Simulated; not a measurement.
# Timings for CH4AlGaO: r²SCAN, CCSD(T) and more

CH4AlGaO (SMILES [CH3][AlH][O][Ga]) has 8 atoms, and is taken here as neutral and with spin multiplicity 1. A run at the CCSD(T)/def2-SVP level (98 basis functions) took 5.4 s, on 2 threads of an Arm Neoverse V2. Every run below took under ten seconds.

Neighbour distances include: Ga–O 1.80 Å, Al–O 1.71 Å, Al–C 1.95 Å, Al–H 1.59 Å. Single points, run with an electronic-structure code. Each one ran with 2 threads of an Arm Neoverse V2.
- PBE0 (def2-TZVPD, 210 functions; also forces): 6.9 s; energy −2282.67287 hartree, HOMO–LUMO gap 6.06 eV, dipole 0.70 D
- MP2 (def2-TZVPP, 208 functions; 16 frozen orbitals): 3.6 s; energy −2281.08457 hartree, correlation energy −0.69585 hartree
- CCSD(T) (def2-SVP, 98 functions; 16 frozen orbitals): 5.4 s; energy −2280.54352 hartree, correlation energy −0.62749 hartree

No ratio to PBE0/def2-TZVPD is drawn for MP2/def2-TZVPP or CCSD(T)/def2-SVP, since the runs differ in settings.

Another geometry was used too. Neighbour distances include: Ga–O 1.82 Å, Al–O 1.68 Å, Al–C 1.99 Å, Al–H 1.54 Å. Single point, computed with an electronic-structure code. Settings: def2-SVP (98 functions); no search from other starts. r²SCAN-D4 took 1.7 s on 2 threads of an Arm Neoverse V2. Result: energy −2282.60417 hartree.

The CCSD(T)/def2-SVP run was launched with `dft run input.yaml --threads 2 --pin off --max-ram 4350MiB --events-out events.jsonl --progress --plain --runs-dir runs`.

Each time is the wall time of a single run on a host shared with other jobs, which makes it rough. The times of the program are those of a development build of December 2026. Unless noted, its times include a search for a lower state from other starts. Results belong to these settings; their convergence is not shown here.
